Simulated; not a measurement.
# Timings for CH5FOSSi: PBE, CCSD(T) and more

CH5FOSSi has 10 atoms, and is taken here as neutral and with spin multiplicity 1. A run at the CCSD(T)/def2-TZVPP level (247 basis functions) took 3.0 min, on 4 threads of an Arm Neoverse V1. Every run below took under five minutes.

Neighbour distances include: C–S 1.64 Å, Si–C 1.91 Å, C–O 1.31 Å, Si–H 1.48 Å. No bond of normal length joins HF and CH4OSSi, which come within 1.72 Å. The geometry need not be a minimum. Single points, run with an electronic-structure code. Each run used 4 threads of an Arm Neoverse V1.

| Method | Basis | Energy (hartree) | Correlation energy (hartree) | HOMO–LUMO gap (eV) | Wall time | Notes |
| --- | --- | --- | --- | --- | --- | --- |
| BLYP-D4 | def2-TZVPP (247 functions) | −903.95986 | – | – | 2.1 s |  |
| PBE-D4 | def2-TZVPP (247 functions) | −903.44598 | – | – | 2.1 s |  |
| B97M-V | def2-TZVPP (247 functions) | −903.74172 | – | – | 8.5 s |  |
| r²SCAN-D4 | def2-TZVPP (247 functions) | −903.82875 | – | – | 4.8 s |  |
| HF | STO-3G (38 functions) | −890.89519 | – | – | 0.15 s |  |
| B3LYP-D4 | def2-TZVPP (247 functions) | −904.03771 | – | – | 2.9 s |  |
| PBE0-D4 | def2-TZVPP (247 functions) | −903.50150 | – | 5.18 | 3.3 s |  |
| ωB97M-V | def2-TZVPP (247 functions) | −903.86553 | – | – | 9.5 s |  |
| B2PLYP | def2-TZVPP (247 functions) | −903.59632 | – | – | 6.5 s | 13 frozen orbitals |
| MP2 | def2-QZVPP (461 functions) | −902.72873 | −1.05340 | – | 22 s | 13 frozen orbitals |
| RPA@PBE | def2-TZVPP (247 functions) | −903.14507 | −1.57306 | – | 6.0 s | 13 frozen orbitals |
| CCSD(T) | def2-TZVPP (247 functions) | −902.69785 | −1.05226 | – | 3.0 min | 13 frozen orbitals |

On like hardware and at like settings, B2PLYP/def2-TZVPP took about 3.1 times as long as PBE-D4/def2-TZVPP, RPA@PBE/def2-TZVPP about 2.8 times and CCSD(T)/def2-TZVPP about 86 times. No ratio to PBE-D4/def2-TZVPP is drawn for MP2/def2-QZVPP, since the runs differ in settings.

The CCSD(T)/def2-TZVPP run was launched with `dft run in.yaml --threads 4 --pin off --events-out ev --progress --plain --max-ram 9574MiB`.

Each time is the wall time of a single run on a shared host, where other jobs can slow it. The program was a development build of December 2026, and later builds may differ in speed. Unless noted, its times include a search for a lower state from other starts. Results belong to these settings; their convergence is not shown here.
